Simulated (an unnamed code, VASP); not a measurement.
# PBEsol and r²SCAN for Sr2MgH6

The system is a crystal of composition Sr2MgH6. A relaxation of cell and atoms at the r²SCAN+rVV10 level (9 atoms, 6×6×6 k mesh) finished in 62 min in VASP, with 1 MPI rank on an AMD EPYC (Zen 5).

Starting cell: 9 atoms, space group P-31m, edges of 6.025, 6.025 and 4.116 Å, angles of 90°, 90° and 120°, 14.38 Å³ per atom. Relaxation of cell and atoms, computed with VASP 6.6.1. Settings: plane waves to 660 eV with PAW (H, Mg, Sr_sv); a 6×6×6 k mesh; no spin polarisation. r²SCAN+rVV10 took 62 min with 1 MPI rank on an AMD EPYC (Zen 5). Result: relaxed volume 14.72 Å³/atom, gap 2.41 eV.

The time of r²SCAN+rVV10 includes a first relaxation with PBE, which took 9.2 min.

Starting cell: 9 atoms, space group P-31m, edges of 5.115, 5.115 and 4.800 Å, angles of 90°, 90° and 120°, 12.08 Å³ per atom. Relaxation of cell and atoms, computed with the unnamed code. Settings: plane waves to 420 eV with PAW; a 6×6×4 k mesh; no spin polarisation; PBEsol. Result: relaxed volume 14.38 Å³/atom, gap 1.63 eV.

Each step of the r²SCAN+rVV10 run was launched with `mpirun -np 1 vasp_std > vasp.out`.

Times are wall-clock times, each measured once on a host shared with other jobs, which makes it rough. Gaps are read on the k mesh, which can miss the band edges. Results belong to these settings; their convergence is not shown here.
